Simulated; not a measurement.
# In33O47 at 2 levels of theory: results, times and hardware

The system is a supercell of composition In33O47 with a charge of +3 per cell. A run at the HSE06 level (80 atoms, 1×1×1 shifted k mesh) finished in 39 s, on one NVIDIA GB300 GPU and 8 threads of an Arm Neoverse V2. Every run below took under a minute.

Cell: 80 atoms, edges of 10.161 Å, angles of 90°, 13.12 Å³ per atom. Single point with forces, populations and analysis of states, run with an electronic-structure code. Settings: plane waves to 420 eV with PAW; a 1×1×1 shifted k mesh; no spin polarisation; symmetry off. HSE06 took 39 s on one NVIDIA GB300 GPU and 8 threads of an Arm Neoverse V2. Result: gap 2.80 eV, largest force 0.313 eV/Å.

Starting cell: 80 atoms, edges of 10.161 Å, angles of 90°, 13.12 Å³ per atom. Its atoms' positions may differ from those above. Relaxation of the atoms, run with an electronic-structure code. Further output: populations. Settings: plane waves to 420 eV with PAW; a 1×1×1 shifted k mesh; no spin polarisation; symmetry off. PBEsol took 14 s on one NVIDIA GB300 GPU and 8 threads of an Arm Neoverse V2. Result: gap 1.76 eV.

The HSE06 run was launched with `dft run in.yaml --threads 8 --pin off --max-ram 118750MiB --runs-dir r --events-out ev --progress --plain --backend cuda --devices 0,`.

Each time is the wall time of a single run on a host shared with other jobs, which makes it rough. Other jobs may have used the GPU too. The times of the program are those of a development build of December 2026. Gaps lie between the cell's highest filled and lowest empty level on the k mesh. The results hold for the settings shown, and need not be converged.
